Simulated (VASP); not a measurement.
# Mg8Si4CH4O16 at 3 levels of theory: results, times and hardware

The system is a slab of composition Mg8Si4CH4O16. A run at the r²SCAN+rVV10 level (33 atoms, 4×3×1 k mesh) needed 65 min in VASP, with 1 MPI rank on an Intel Xeon.

Cell: 33 atoms, edges of 4.756, 5.980 and 26.648 Å, angles of 90°. Single points with forces and stress, run with VASP 6.6.1. Settings: a 4×3×1 k mesh; no spin polarisation.

| Method | Basis | Gap (eV) | Largest force (eV/Å) | Wall time | Hardware | Notes |
| --- | --- | --- | --- | --- | --- | --- |
| LDA | PAW (C, H, Mg, O, Si), 520 eV | 1.96 | 3.850 | 18 min | 1 MPI rank, Intel Xeon 6975P-C (Granite Rapids) |  |
| PBE | PAW (C, H, Mg, O, Si), 520 eV | 1.84 | 3.413 | 18 min | 1 MPI rank, AMD EPYC (Zen 5) |  |
| r²SCAN+rVV10 | PAW (C, H, Mg, O, Si), 580 eV | 2.37 | 3.768 | 65 min | 1 MPI rank, Intel Xeon | also fields on a grid |

No ratio to PBE is drawn for r²SCAN+rVV10, since the runs differ in hardware and settings. The forces show that the atoms are well away from equilibrium. The time of r²SCAN+rVV10 includes a first step with PBE, which took 17 min.

Each step of the r²SCAN+rVV10 run was launched with `mpirun -np 1 vasp_std > vasp.out`.

Each time is the wall time of a single run on a host shared with other jobs, which makes it rough. Gaps lie between the cell's highest filled and lowest empty level on the k mesh. Results belong to these settings; their convergence is not shown here.
